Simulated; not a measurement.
# What PBE and RPA@PBE cost for Zn4Se4

Zn4Se4 has 8 atoms, and is taken here as neutral and with spin multiplicity 1. A run at the RPA@PBE/def2-SVP level (252 basis functions) needed 23 s, on 4 threads of an Arm Neoverse V1, building on an earlier run.

Neighbour distances: Zn–Se 2.48 Å, Zn–Zn 2.75 Å. Single points, run with an electronic-structure code. Settings: no search from other starts. Each one ran with 4 threads of an Arm Neoverse V1.

| Method | Basis | Energy (hartree) | Correlation energy (hartree) | HOMO–LUMO gap (eV) | Wall time | Notes |
| --- | --- | --- | --- | --- | --- | --- |
| PBE-D4 | def2-SVP (252 functions) | −16719.45751 | – | 2.56 | 9.0 s | started from an earlier run |
| r²SCAN-D4 | def2-TZVP (384 functions) | −16724.07112 | – | 2.95 | 41 s | started from an earlier run |
| HF | 6-31G (216 functions) | −16708.21652 | – | 9.01 | 16 s |  |
| B3LYP-D4 | 6-31G (216 functions) | −16721.69144 | – | 3.77 | 22 s |  |
| PBE0-D4 | def2-SVP (252 functions) | −16719.87572 | – | 4.27 | 25 s | started from an earlier run |
| MP2 | def2-SVP (252 functions) | −16710.91166 | −2.13931 | – | 30 s | 72 frozen orbitals; started from an earlier run |
| RPA@PBE | def2-SVP (252 functions) | −16711.43722 | −2.81663 | – | 23 s | 72 frozen orbitals; started from an earlier run |

At the same numerical settings on the same kind of machine, B3LYP-D4/6-31G took about 1.3 times as long as HF/6-31G. No ratio to HF/6-31G is drawn for PBE0-D4/def2-SVP, MP2/def2-SVP or RPA@PBE/def2-SVP, since the runs differ in settings.

The RPA@PBE/def2-SVP run was launched with `dft run in.yaml --threads 4 --pin off --events-out ev --progress --plain --max-ram 6963MiB`.

Each time is the wall time of a single run on a host shared with other jobs, which makes it rough. The program was a development build of December 2026, and later builds may differ in speed. Results belong to these settings; their convergence is not shown here.
